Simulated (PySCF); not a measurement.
The cost of calculations on C6H10F2

C6H10F2 (SMILES CC1CC(C(F)F)C1) has 18 atoms, and is taken here as neutral and with spin multiplicity 1. An NMR calculation at the PBE0/pcSseg-1 level (186 basis functions) needed 17 s in PySCF, on 1 thread of an AMD EPYC 9R45 (Zen 5).

Neighbour distances: C–F 1.36 Å, C–C 1.51 to 1.54 Å, C–H 1.09 to 1.10 Å. NMR calculations with field gradients, run with PySCF 2.14.0 (with in-house routines). Settings: pcSseg-1 (186 functions); density fitting. Each one ran with 1 thread of an AMD EPYC 9R45 (Zen 5).

Method     Mean C shielding (ppm)  Mean H shielding (ppm)  HOMO–LUMO gap (eV)  Wall time  Notes
CAM-B3LYP  138.9                   29.61                   12.23               17 s
PBE0       141.4                   29.53                   9.98                17 s       also fields on a grid
ωB97X      145.0                   29.67                   14.44               17 s

No ratio to CAM-B3LYP is drawn for PBE0, since the runs differ in settings.

Times are wall-clock times, each measured once on a host shared with other jobs, which makes it rough. Results belong to these settings; their convergence is not shown here.
